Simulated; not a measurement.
# What PBE and CCSD(T) cost for CH6Ge

CH6Ge has 8 atoms, and is taken here with a charge of −1 and with spin multiplicity 2. A run at the CCSD(T)/def2-TZVPD level (145 basis functions) needed 47 s, on 4 threads of an Arm Neoverse V2, building on an earlier run.

Neighbour distances: Ge–C 1.97 Å, Ge–H 1.55 Å, C–H 1.10 Å. Single points, run with an electronic-structure code. Settings: def2-TZVPD (145 functions); unrestricted. Each run used 4 threads of an Arm Neoverse V2.

| Method | Energy (hartree) | Correlation energy (hartree) | Wall time | Notes |
| --- | --- | --- | --- | --- |
| PBE-D4 | −2118.30074 | – | 2.2 s | no search from other starts; started from an earlier run |
| r²SCAN-D4 | −2118.64001 | – | 4.3 s | no search from other starts; started from an earlier run |
| PBE0-D4 | −2118.36430 | – | 3.9 s |  |
| CCSD(T) | −2117.17265 | −0.50666 | 47 s | 10 frozen orbitals; no search from other starts; started from an earlier run |

No ratio to PBE-D4 is drawn for r²SCAN-D4, PBE0-D4 or CCSD(T), because of different settings or a start from an earlier run. The highest filled level lies above zero in at least one run, where the extra charge is then held only by the finite basis.

The CCSD(T) run was launched with `dft run in.yaml --threads 4 --pin off --events-out ev --progress --plain --max-ram 3916MiB`.

Each time is the wall time of a single run on a host shared with other jobs, which makes it rough. The times of the program are those of a development build of December 2026. Unless noted, its times include a search for a lower state from other starts. The results hold for the settings shown, and need not be converged.
